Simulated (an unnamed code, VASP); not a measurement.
# Timings for Ca26SbO27: PBE and r²SCAN

The system is a supercell of composition Ca26SbO27 with a charge of +1 per cell. A run at the r²SCAN level (54 atoms, 2×2×2 k mesh) took 89 min in VASP, with 1 MPI rank on an AMD EPYC (Zen 5).

Starting cell: 54 atoms, edges of 10.210 Å, angles of 60°, 13.94 Å³ per atom. Relaxation of the atoms, run with the unnamed code. Further output: populations and field gradients. Settings: plane waves to 420 eV with PAW; a 2×2×2 k mesh; no spin polarisation; PBE. Result: gap 2.81 eV.

Cell: 54 atoms, edges of 10.210 Å, angles of 60°, 13.94 Å³ per atom. Its atoms' positions may differ from those above. Single point with forces, stress and field gradients, computed with VASP 6.6.1. Settings: plane waves to 580 eV with PAW (Ca_sv, O, Sb); a 2×2×2 k mesh; no spin polarisation. r²SCAN took 89 min with 1 MPI rank on an AMD EPYC (Zen 5). Result: largest force 0.122 eV/Å.

The time of r²SCAN includes a first step with PBE, which took 22 min.

Each step of the r²SCAN run was launched with `mpirun -np 1 vasp_std > vasp.out`.

Each time is the wall time of a single run on a host shared with other jobs, which makes it rough. Gaps lie between the cell's highest filled and lowest empty level on the k mesh. The results hold for the settings shown, and need not be converged.
